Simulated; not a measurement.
# How long does PBE0 take for TiH6O3Cl3?

TiH6O3Cl3 has 13 atoms, and is taken here with a charge of +1 and with spin multiplicity 1. A run at the PBE0-D4/def2-TZVP level (285 basis functions) needed 17 s, on 4 threads of an Arm Neoverse N1.

Neighbour distances: Ti–Cl 2.28 to 2.36 Å, Ti–O 2.22 to 2.24 Å, O–H 0.97 to 0.98 Å. Single points, computed with an electronic-structure code. Settings: def2-TZVP (285 functions); no search from other starts. Hardware for each run: 4 threads of an Arm Neoverse N1.
- PBE-D4 (started from an earlier run): 8.5 s; energy −2458.49280 hartree, HOMO–LUMO gap 2.35 eV
- B97M-V (started from an earlier run): 33 s; energy −2458.85745 hartree, HOMO–LUMO gap 2.60 eV
- PBE0-D4: 17 s; energy −2458.59073 hartree, HOMO–LUMO gap 4.41 eV

No ratio to PBE-D4 is drawn for B97M-V or PBE0-D4, because of different settings or a start from an earlier run.

The PBE0-D4 run was launched with `dft run in.yaml --threads 4 --pin off --events-out ev --progress --plain --max-ram 4787MiB`.

Times are wall-clock times, each measured once on a shared host, where other jobs can slow it. The times of the program are those of a development build of December 2026. The results hold for the settings shown, and need not be converged.
